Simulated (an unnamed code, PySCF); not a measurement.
What revPBE and B2PLYP cost for C2H5Se

C2H5Se has 8 atoms, and is taken here with a charge of −1 and with spin multiplicity 1. A run at the B2PLYP/cc-pVDZ level (80 basis functions) finished in 2.0 s in the unnamed code, on 4 threads of an Arm Neoverse V2. Every run below took under ten seconds.

Neighbour distances: C–Se 1.94 Å, C–C 1.51 Å, C–H 1.09 Å. Single points, computed with the unnamed code. Each run used 4 threads of an Arm Neoverse V2.

Method  Basis                        Energy (hartree)  Wall time  Notes
revPBE  aug-cc-pVDZ (127 functions)  −2480.56837       1.1 s
B2PLYP  cc-pVDZ (80 functions)       −2480.23931       2.0 s      11 frozen orbitals; also forces

No ratio is drawn from the two times, since the runs differ in settings.

Another geometry was used too. Neighbour distances: C–Se 1.96 Å, C–C 1.51 Å, C–H 1.09 Å. TDDFT calculation with polarisability and fields on a grid, run with PySCF 2.14.0 (with in-house routines). Settings: def2-SVPD (121 functions); density fitting; PBE0 (6 singlets and 2 triplets). Result: lowest singlet excitation 3.27 eV, HOMO–LUMO gap 4.28 eV.

The B2PLYP/cc-pVDZ run was launched with:
    dft run in.yaml --threads 4 --pin off --events-out ev --progress --plain --max-ram 10444MiB

Times are wall-clock times, each measured once on a shared host, where other jobs can slow it. The times of the unnamed code are those of a development build of December 2026. Unless noted, its times include a search for a lower state from other starts. Results belong to these settings; their convergence is not shown here.
